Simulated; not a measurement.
# What PBE and CCSD(T) cost for MgBH3Se

MgBH3Se has 6 atoms, and is taken here as neutral and with spin multiplicity 1. A run at the CCSD(T)/def2-TZVPP level (153 basis functions) finished in 47 s, on 2 threads of an Arm Neoverse V2.

Neighbour distances: Mg–Se 2.44 Å, Mg–B 2.27 Å, Se–H 1.47 Å, B–H 1.20 Å. Single points, computed with an electronic-structure code. Settings: def2-TZVPP (153 functions). Each one ran with 2 threads of an Arm Neoverse V2.
- PBE-D4: 1.9 s; energy −2627.74239 hartree
- r²SCAN-D4: 4.0 s; energy −2628.21775 hartree
- B3LYP-D4: 2.6 s; energy −2628.35061 hartree
- PBE0-D4: 2.4 s; energy −2627.84953 hartree, HOMO–LUMO gap 4.13 eV
- ωB97M-V: 9.5 s; energy −2628.10835 hartree
- CCSD(T) (11 frozen orbitals): 47 s; energy −2626.51165 hartree, correlation energy −0.62185 hartree

On like hardware and at like settings, r²SCAN-D4 took about 2.1 times as long as PBE-D4, ωB97M-V about 5.0 times and CCSD(T) about 25 times.

The CCSD(T) run was launched with `dft run in.yaml --threads 2 --pin off --events-out ev --progress --plain --max-ram 4352MiB`.

Each time is the wall time of a single run on a shared host, where other jobs can slow it. The program was a development build of December 2026, and later builds may differ in speed. Unless noted, its times include a search for a lower state from other starts. Results belong to these settings; their convergence is not shown here.
